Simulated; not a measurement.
# Ba2Rh: results and run times by method

The system is a crystal of composition Ba2Rh. A run at the r²SCAN level (6 atoms, 12×12×4 k mesh) needed 8.0 min, on 1 thread of an Intel Xeon Platinum 8259CL (Cascade Lake).

Cell: 6 atoms, space group P-3m1, edges of 4.459, 4.459 and 15.714 Å, angles of 90°, 90° and 120°, 45.10 Å³ per atom. Single points with forces, stress, bands on a path, DOS, Bader charges, populations and fields on a grid, run with an electronic-structure code. Settings: a 12×12×4 k mesh; no spin polarisation. Each one ran with 1 thread of an Intel Xeon Platinum 8259CL (Cascade Lake).
- PBE (plane waves to 420 eV with PAW): 4.7 min; no gap, pressure 0.0 GPa, largest force 0.005 eV/Å
- r²SCAN (plane waves to 500 eV with PAW): 8.0 min; no gap, pressure −0.2 GPa, largest force 0.068 eV/Å

No cost ratio is given, since the runs differ in settings.

The r²SCAN run was launched with `dft run input.yaml --threads 1 --pin off --max-ram 2560MiB --backend cpu --events-out ev --progress --plain --runs-dir out`.

Each time is the wall time of a single run on a host shared with other jobs, which makes it rough. The program was a development build of December 2026, and later builds may differ in speed. Results belong to these settings; their convergence is not shown here.
